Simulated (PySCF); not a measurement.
# C8H20O4Ti: results and run times by method

C8H20O4Ti (SMILES CC[O][Ti]([O]CC)([O]CC)[O]CC) has 33 atoms, and is taken here as neutral and with spin multiplicity 1. An NMR calculation at the B3LYP/pcSseg-1 level (349 basis functions) took 98 s in PySCF, on 2 threads of an Intel Xeon Platinum 8488C (Sapphire Rapids).

Neighbour distances: Ti–O 1.78 Å, C–O 1.39 Å, C–C 1.52 Å, C–H 1.10 to 1.11 Å. NMR calculations, computed with PySCF 2.14.0 (with in-house routines). Settings: pcSseg-1 (349 functions); density fitting. Hardware for each run: 2 threads of an Intel Xeon Platinum 8488C (Sapphire Rapids).
- B3LYP: 98 s; mean C shielding 130.3 ppm, mean H shielding 28.93 ppm, HOMO–LUMO gap 6.19 eV
- PBE0 (also field gradients and a triplet excitation): 1.9 min; mean C shielding 136.6 ppm, mean H shielding 28.84 ppm, HOMO–LUMO gap 6.68 eV

No ratio is drawn from the two times, since the runs differ in settings.

Times are wall-clock times, each measured once on a host shared with other jobs, which makes it rough. The results hold for the settings shown, and need not be converged.
